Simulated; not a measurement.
# What PBE and r²SCAN cost for MgTi6H4O14

The system is a periodic cell of composition MgTi6H4O14. A run at the r²SCAN level (25 atoms, 9×5×4 k mesh) finished in 13 min, on 2 threads of an Intel Xeon at 2.5 GHz (Skylake/Cascade Lake).

Cell: 25 atoms, space group P1, edges of 3.889, 7.794 and 9.324 Å, angles of 76.7°, 89.2° and 87°, 10.99 Å³ per atom. Single points with forces, stress, populations and field gradients, run with an electronic-structure code. Settings: a 9×5×4 k mesh; no spin polarisation. Each run used 2 threads of an Intel Xeon at 2.5 GHz (Skylake/Cascade Lake).

| Method | Basis | Gap (eV) | Pressure (GPa) | Largest force (eV/Å) | Wall time |
| --- | --- | --- | --- | --- | --- |
| PBE | PAW, 420 eV | none | −0.9 | 0.438 | 6.7 min |
| r²SCAN | PAW, 500 eV | none | −5.0 | 0.534 | 13 min |

No cost ratio is given, since the runs differ in settings.

The r²SCAN run was launched with `dft run input.yaml --threads 2 --pin off --max-ram 5120MiB --backend cpu --events-out ev --progress --plain --runs-dir out`.

Times are wall-clock times, each measured once on a host shared with other jobs, which makes it rough. The times of the program are those of a development build of December 2026. Results belong to these settings; their convergence is not shown here.
